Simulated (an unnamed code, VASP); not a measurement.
LuZn: results and run times by method

The system is a crystal of composition LuZn.

Starting cell: 2 atoms, space group Pm-3m, edges of 3.491 Å, angles of 90°, 21.27 Å³ per atom. Relaxations of cell and atoms, run with VASP 6.6.1. Settings: plane waves to 600 eV with PAW (Lu, Zn); a 12×12×12 k mesh; no spin polarisation.

Method  Relaxed volume (Å³/atom)  Gap (eV)  Wall time  Hardware
PBE     21.34                     none      11 min     1 MPI rank, Intel Xeon Platinum 8375C (Ice Lake)
PBEsol  20.29                     none      4.0 min    1 MPI rank, Intel Xeon
r²SCAN  20.87                     none      19 min     1 MPI rank, Intel Xeon

No ratio to PBE is drawn for r²SCAN, since the runs differ in hardware and settings. The cell relaxes to 20.87 Å³ per atom with r²SCAN, against 21.34 with PBE. The time of r²SCAN includes a first step with PBE, which took 41 s.

Another cell: 2 atoms, space group Pm-3m, edges of 3.527 Å, angles of 90°, 21.95 Å³ per atom. Single point with forces, stress, DOS, Bader charges, populations and fields on a grid, run with the unnamed code. Settings: plane waves to 420 eV with PAW; a 3×3×3 k mesh; no spin polarisation; PBE0. Result: no gap, pressure −2.7 GPa.

The PBE0 run was launched with:
    dft run input.yaml --threads 2 --pin off --max-ram 5120MiB --backend cpu --events-out ev --progress --plain --runs-dir out

Times are wall-clock times, each measured once on a host shared with other jobs, which makes it rough. The 3×3×3 mesh is coarse, and a denser one would cost more. Results belong to these settings; their convergence is not shown here.
